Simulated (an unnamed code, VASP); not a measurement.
# V4N4: results and run times by method

The system is a slab of composition V4N4. A run at the r²SCAN+rVV10 level (8 atoms, 14×14×1 k mesh) took 33 s in the unnamed code, on 4 threads of an Arm Neoverse V2.

Starting cell: 8 atoms, edges of 2.912, 2.912 and 11.178 Å, angles of 90°. Relaxation of the atoms, run with VASP 6.6.1. Settings: plane waves to 520 eV with PAW (N, V_sv); a 13×13×1 k mesh; no spin polarisation; PBE. Result: no gap.

Another structure of this composition: 8 atoms, edges of 2.895, 2.895 and 26.715 Å, angles of 90°. Single point with forces and fields on a grid, run with the unnamed code. Settings: plane waves to 500 eV with PAW (an earlier set); a 14×14×1 k mesh; no spin polarisation. r²SCAN+rVV10 took 33 s on 4 threads of an Arm Neoverse V2. Result: no gap, largest force 1.836 eV/Å.

The forces show that the atoms are well away from equilibrium.

The r²SCAN+rVV10 run was launched with `dft run input.yaml --threads 4 --pin off --max-ram 11264MiB --backend cpu --events-out ev --progress --plain --runs-dir out`.

Times are wall-clock times, each measured once on a shared host, where other jobs can slow it. The times of the unnamed code are those of a development build of December 2026. The 13×13×1 mesh is coarse, and a denser one would cost more. The results hold for the settings shown, and need not be converged.
